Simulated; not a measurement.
# The cost of calculations on C6H18N4W

C6H18N4W (SMILES C[N]=[W](=[N]C)([N](C)C)[N](C)C) has 29 atoms, and is taken here as neutral and with spin multiplicity 1. A run at the CCSD(T)/def2-TZVPP level (618 basis functions) took 1.9 min, on one NVIDIA H100 GPU and 11 threads of an AMD EPYC 7R13 (Zen 3). Every run below took under five minutes.

Neighbour distances: W–N 1.76 to 1.97 Å, C–N 1.42 to 1.44 Å, C–H 1.09 to 1.10 Å. Single points, computed with an electronic-structure code. Settings: core potential. Hardware for each run: one NVIDIA H100 GPU and 11 threads of an AMD EPYC 7R13 (Zen 3).

| Method | Basis | Energy (hartree) | Correlation energy (hartree) | HOMO–LUMO gap (eV) | Dipole (D) | Wall time | Notes |
| --- | --- | --- | --- | --- | --- | --- | --- |
| LDA | def2-TZVPP (618 functions) | −521.72243 | – | 3.71 | – | 3.5 s |  |
| BLYP-D4 | def2-TZVPP (618 functions) | −525.69945 | – | 3.78 | – | 4.0 s |  |
| B97M-V | def2-TZVPP (618 functions) | −525.82085 | – | 4.26 | – | 5.5 s |  |
| r²SCAN-D4 | def2-TZVPP (618 functions) | −525.63026 | – | 4.11 | 0.37 | 5.5 s | also forces |
| CAM-B3LYP-D4 | def2-TZVPP (618 functions) | −525.57759 | – | 7.93 | – | 5.5 s |  |
| HSE06-D4 | def2-TZVPP (618 functions) | −525.28247 | – | 4.98 | – | 4.3 s |  |
| PBE0-D4 | def2-TZVPP (618 functions) | −525.31028 | – | 5.75 | – | 4.1 s |  |
| B2PLYP | def2-TZVPP (618 functions) | −525.34181 | – | – | – | 8.0 s | 10 frozen orbitals |
| MP2 | def2-QZVPP (1191 functions) | −524.72253 | −2.61725 | – | – | 10 s | 10 frozen orbitals |
| RPA@PBE | def2-TZVPP (618 functions) | −525.72746 | −3.78380 | – | – | 8.5 s | 10 frozen orbitals |
| CCSD(T) | def2-TZVPP (618 functions) | −524.65522 | −2.57241 | – | – | 1.9 min | 10 frozen orbitals |

No ratio to LDA/def2-TZVPP is drawn for the higher levels, because of different settings or a GPU on a shared host.

The CCSD(T)/def2-TZVPP run was launched with `dft run in.yaml --threads 11 --pin off --events-out ev --progress --plain --max-ram 174080MiB --backend cuda --devices 0, --max-vram 75GiB`.

Each time is the wall time of a single run on a shared host, where other jobs can slow it. The times of the program are those of a development build of December 2026. Unless noted, its times include a search for a lower state from other starts. Results belong to these settings; their convergence is not shown here.
